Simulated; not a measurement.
# CH6AlFMgSi at 2 levels of theory: results, times and hardware

CH6AlFMgSi has 11 atoms, and is taken here as neutral and with spin multiplicity 1. A run at the r²SCAN-D4/def2-SVP level (112 basis functions) finished in 2.2 s, on 2 threads of an Arm Neoverse V2. Every run below took under ten seconds.

Neighbour distances include: Mg–Al 2.72 Å, Al–F 1.78 Å, Mg–F 1.90 Å, Si–C 1.77 Å. Single points, computed with an electronic-structure code. Each run used 2 threads of an Arm Neoverse V2.
- r²SCAN-D4 (def2-SVP, 112 functions; no search from other starts): 2.2 s; energy −873.09613 hartree
- HF (STO-3G, 43 functions): 0.16 s; energy −860.64116 hartree

No cost ratio is given, since the runs differ in settings.

The r²SCAN-D4/def2-SVP run was launched with `dft run input.yaml --threads 2 --pin off --max-ram 4350MiB --events-out events.jsonl --progress --plain --runs-dir runs`.

Times are wall-clock times, each measured once on a host shared with other jobs, which makes it rough. The times of the program are those of a development build of December 2026. Unless noted, its times include a search for a lower state from other starts. Results belong to these settings; their convergence is not shown here.
